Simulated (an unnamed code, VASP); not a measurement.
Rb2AgTlBr6 at 2 levels of theory: results, times and hardware

The system is a crystal of composition Rb2AgTlBr6. A run at the r²SCAN level (10 atoms, 5×5×5 k mesh) took 37 min in VASP, with 1 MPI rank on an Intel Xeon Platinum 8259CL (Cascade Lake).

Cell: 10 atoms, space group Fm-3m, edges of 7.863 Å, angles of 60°, 34.38 Å³ per atom. Single point with forces, stress and fields on a grid, run with VASP 6.6.1. Settings: plane waves to 550 eV with PAW (Ag, Br, Rb_sv, Tl_d); a 5×5×5 k mesh; no spin polarisation. r²SCAN took 37 min with 1 MPI rank on an Intel Xeon Platinum 8259CL (Cascade Lake). Result: no gap, pressure −0.2 GPa, largest force 0.076 eV/Å.

The time of r²SCAN includes a first step with PBE, which took 8.7 min.

Another cell: 10 atoms, space group Fm-3m, edges of 7.955 Å, angles of 60°, 35.59 Å³ per atom. Single point with forces, stress, Bader charges and fields on a grid, computed with the unnamed code. Settings: plane waves to 420 eV with PAW; a 4×4×4 k mesh; no spin polarisation; PBE. Result: no gap, pressure −0.1 GPa, largest force 0.109 eV/Å.

Each step of the r²SCAN run was launched with:
    mpirun -np 1 vasp_std > vasp.out

Each time is the wall time of a single run on a shared host, where other jobs can slow it. The unnamed code was a development build of December 2026. The results hold for the settings shown, and need not be converged.
